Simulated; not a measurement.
# Timings for GdBi: PBE, HSE06 and more

The system is a crystal of composition GdBi. A run at the HSE06 level (4 atoms, 6×6×6 k mesh) finished in 3.9 min, on 8 threads of an Intel Xeon at 2.7 GHz, building on an earlier run. Every run below took under ten minutes.

Starting cell: 4 atoms, space group Fm-3m, edges of 7.824 Å, angles of 33.6°, 32.59 Å³ per atom. Relaxations of cell and atoms, run with an electronic-structure code. Further output: populations. Settings: spin-polarised.

| Method | Basis | k mesh | Relaxed volume (Å³/atom) | Gap (eV) | Wall time | Hardware | Notes |
| --- | --- | --- | --- | --- | --- | --- | --- |
| LDA | PAW, 420 eV | 12×12×12 | 30.23 | none | 3.2 min | 4 threads, Arm Neoverse V1 |  |
| PBEsol | PAW, 420 eV | 15×15×15 | 31.22 | none | 6.4 min | 2 threads, Intel Xeon 6975P-C (Granite Rapids) | also fields on a grid |
| r²SCAN | PAW, 500 eV | 12×12×12 | 32.48 | none | 94 s | 8 threads, Intel Xeon Platinum 8259CL (Cascade Lake) |  |

No ratio to LDA is drawn for r²SCAN, since the runs differ in hardware and settings.

Another cell: 4 atoms, edges of 7.847 Å, angles of 33.5°, 32.75 Å³ per atom. Single points with forces, stress and populations, computed with an electronic-structure code. Settings: plane waves to 420 eV with PAW; spin-polarised; started from an earlier run.

| Method | k mesh | Gap (eV) | Pressure (GPa) | Wall time | Hardware | Notes |
| --- | --- | --- | --- | --- | --- | --- |
| PBE+U | 8×8×8 | none | 0.0 | 9.3 min | 8 threads, Intel Xeon 6975P-C (Granite Rapids) | U = 6 eV on Gd; also analysis of states |
| HSE06 | 6×6×6 | none | −0.7 | 3.9 min | 8 threads, Intel Xeon at 2.7 GHz |  |

No cost ratio is given, since the runs differ in hardware and settings.

The HSE06 run was launched with `dft run input.yaml --threads 8 --pin off --max-ram 22528MiB --backend cpu --events-out ev --progress --plain --runs-dir out`.

Times are wall-clock times, each measured once on a shared host, where other jobs can slow it. The times of the program are those of a development build of December 2026. With spin, its times can include a search for a lower state. Some runs may not have reached the lowest state. The results hold for the settings shown, and need not be converged.
